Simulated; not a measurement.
Timings for Sb24: PBE, r²SCAN and more

The system is a slab of composition Sb24. A run at the r²SCAN level (24 atoms, 5×5×1 k mesh) needed 41 s, on 8 threads of an Intel Xeon Platinum 8259CL (Cascade Lake). Every run below took under a minute.

Cell: 24 atoms, edges of 8.617, 8.617 and 25.025 Å, angles of 90°, 90° and 120°. Single points with forces, run with an electronic-structure code. Settings: a 5×5×1 k mesh; no spin polarisation. Each one ran with 8 threads of an Intel Xeon Platinum 8259CL (Cascade Lake).

Method      Basis        Gap (eV)  Largest force (eV/Å)  Wall time
LDA         PAW, 420 eV  none      0.436                 17 s
PBE-D3(BJ)  PAW, 420 eV  none      0.367                 18 s
r²SCAN      PAW, 500 eV  0.13      0.183                 41 s

No ratio to PBE-D3(BJ) is drawn for r²SCAN, since the runs differ in settings.

The r²SCAN run was launched with:
    dft run input.yaml --threads 8 --pin off --max-ram 12288MiB --backend cpu --events-out ev --progress --plain --runs-dir out

Times are wall-clock times, each measured once on a shared host, where other jobs can slow it. The times of the program are those of a development build of December 2026. Gaps lie between the cell's highest filled and lowest empty level on the k mesh. Results belong to these settings; their convergence is not shown here.
